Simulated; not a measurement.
# How long does HSE06 take for CdGa15As15?

The system is a supercell of composition CdGa15As15 with a charge of +1 per cell. A run at the HSE06 level (31 atoms, 1×1×1 shifted k mesh) finished in 65 s, on one NVIDIA H100 GPU and 2 threads of an AMD EPYC 7R13 (Zen 3), building on an earlier run. Every run below took under five minutes.

Cell: 31 atoms, edges of 9.812 Å, angles of 109.5°, 23.46 Å³ per atom. Single points with forces, run with an electronic-structure code. Settings: a 1×1×1 shifted k mesh; spin-polarised; total moment held. Each run used one NVIDIA H100 GPU and 2 threads of an AMD EPYC 7R13 (Zen 3).

| Method | Basis | Gap (eV) | Largest force (eV/Å) | Net moment (μB) | Wall time | Notes |
| --- | --- | --- | --- | --- | --- | --- |
| PBE | PAW (an earlier set), 550 eV | 0.10 | 0.015 | 1.00 | 4.0 s |  |
| r²SCAN | PAW (an earlier set), 500 eV | 0.15 | 0.226 | 1.00 | 3.9 s |  |
| HSE06 | PAW (an earlier set), 420 eV | – | 0.257 | – | 65 s | started from an earlier run; also populations, field gradients and analysis of states |

No ratio to PBE is drawn for r²SCAN or HSE06, since the runs differ in settings. At one k point in this cell, the results of HSE06 may be off.

Each time is the wall time of a single run on a host shared with other jobs, which makes it rough. Other jobs may have used the GPU too. The program was a development build of December 2026, and later builds may differ in speed. With spin, its times can include a search for a lower state. Gaps lie between the cell's highest filled and lowest empty level on the k mesh. The 1×1×1 mesh is coarse, and a denser one would cost more. The results hold for the settings shown, and need not be converged.
